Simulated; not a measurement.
# C2FO: results and run times by method

C2FO (SMILES O=C=[C]F) has 4 atoms, and is taken here as neutral and with spin multiplicity 2. A run at the MP2/def2-TZVPP level (124 basis functions) finished in 13 s, on 1 thread of an Intel Xeon Platinum 8488C (Sapphire Rapids). Every run below took under a minute.

Neighbour distances: C–F 1.30 Å, C–O 1.17 Å, C–C 1.34 Å. Single points, computed with an electronic-structure code. Settings: unrestricted. Each run used 1 thread of an Intel Xeon Platinum 8488C (Sapphire Rapids).
- PBE0 (def2-TZVPD, 154 functions; also forces): 6.3 s; energy −250.98221 hartree, dipole 0.84 D
- MP2 (def2-TZVPP, 124 functions; 4 frozen orbitals): 13 s; energy −250.73794 hartree, correlation energy −0.72921 hartree
- CCSD(T) (def2-SVP, 56 functions; 4 frozen orbitals): 4.5 s; energy −250.32593 hartree, correlation energy −0.62537 hartree

No ratio to PBE0/def2-TZVPD is drawn for MP2/def2-TZVPP or CCSD(T)/def2-SVP, since the runs differ in settings. ⟨S²⟩ of the unrestricted determinant reaches 1.18, against 0.75 for a pure spin state. The T1 diagnostic reaches 0.054, so coupled cluster is less dependable here than usual.

Another geometry was used too. Neighbour distances: C–F 1.30 Å, C–O 1.17 Å, C–C 1.28 Å. Single point, run with an electronic-structure code. Settings: def2-SVP (56 functions); unrestricted; no search from other starts. r²SCAN-D4 took 1.3 s on 1 thread of an Intel Xeon Platinum 8488C (Sapphire Rapids). Result: energy −250.82614 hartree.

The MP2/def2-TZVPP run was launched with `dft run input.yaml --threads 1 --pin off --max-ram 2610MiB --events-out events.jsonl --progress --plain --runs-dir runs`.

Times are wall-clock times, each measured once on a shared host, where other jobs can slow it. The program was a development build of December 2026, and later builds may differ in speed. Unless noted, its times include a search for a lower state from other starts. The results hold for the settings shown, and need not be converged.
